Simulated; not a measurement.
# How long does r²SCAN take for GeSiH5OClF?

GeSiH5OClF (SMILES [OH2+][GeH]([Cl])[SiH2]F) has 10 atoms, and is taken here with a charge of +1 and with spin multiplicity 1. A run at the r²SCAN-D4/def2-SVP level (121 basis functions) finished in 1.2 s, on 2 threads of an Intel Xeon 6975P-C (Granite Rapids). Every run below took under ten seconds.

Neighbour distances include: Ge–Cl 2.08 Å, Ge–Si 2.50 Å, Ge–O 2.30 Å, Si–F 1.59 Å. Single points, run with an electronic-structure code. Hardware for each run: 2 threads of an Intel Xeon 6975P-C (Granite Rapids).

| Method | Basis | Energy (hartree) | HOMO–LUMO gap (eV) | Wall time | Notes |
| --- | --- | --- | --- | --- | --- |
| r²SCAN-D4 | def2-SVP (121 functions) | −3003.81836 | 4.53 | 1.2 s | no search from other starts |
| HF | STO-3G (51 functions) | −2966.62582 | – | 0.20 s |  |

No ratio is drawn from the two times, since the runs differ in settings.

The r²SCAN-D4/def2-SVP run was launched with `dft run input.yaml --threads 2 --pin off --max-ram 4350MiB --events-out events.jsonl --progress --plain --runs-dir runs`.

Times are wall-clock times, each measured once on a shared host, where other jobs can slow it. The times of the program are those of a development build of December 2026. Unless noted, its times include a search for a lower state from other starts. Results belong to these settings; their convergence is not shown here.
